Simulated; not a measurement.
The cost of calculations on Pb4O3

Pb4O3 has 7 atoms, and is taken here as neutral and with spin multiplicity 3, which need not be its ground state. A run at the PBE0-D4/def2-TZVP level (293 basis functions) needed 32 s, on 4 threads of an Intel Xeon 6975P-C (Granite Rapids).

Neighbour distances: Pb–Pb 3.33 to 3.46 Å, Pb–O 2.28 to 2.29 Å. Single points, run with an electronic-structure code. Settings: def2-TZVP (293 functions); unrestricted; no search from other starts; core potential. Each one ran with 4 threads of an Intel Xeon 6975P-C (Granite Rapids).

Method     Energy (hartree)  Wall time  Notes
PBE-D4     −997.37142        12 s       started from an earlier run
r²SCAN-D4  −997.70760        28 s       started from an earlier run
PBE0-D4    −997.19523        32 s

No ratio to PBE-D4 is drawn for r²SCAN-D4 or PBE0-D4, because of different settings or a start from an earlier run.

The PBE0-D4 run was launched with:
    dft run in.yaml --threads 4 --pin off --events-out ev --progress --plain --max-ram 4787MiB

Times are wall-clock times, each measured once on a host shared with other jobs, which makes it rough. The program was a development build of December 2026, and later builds may differ in speed. Results belong to these settings; their convergence is not shown here.
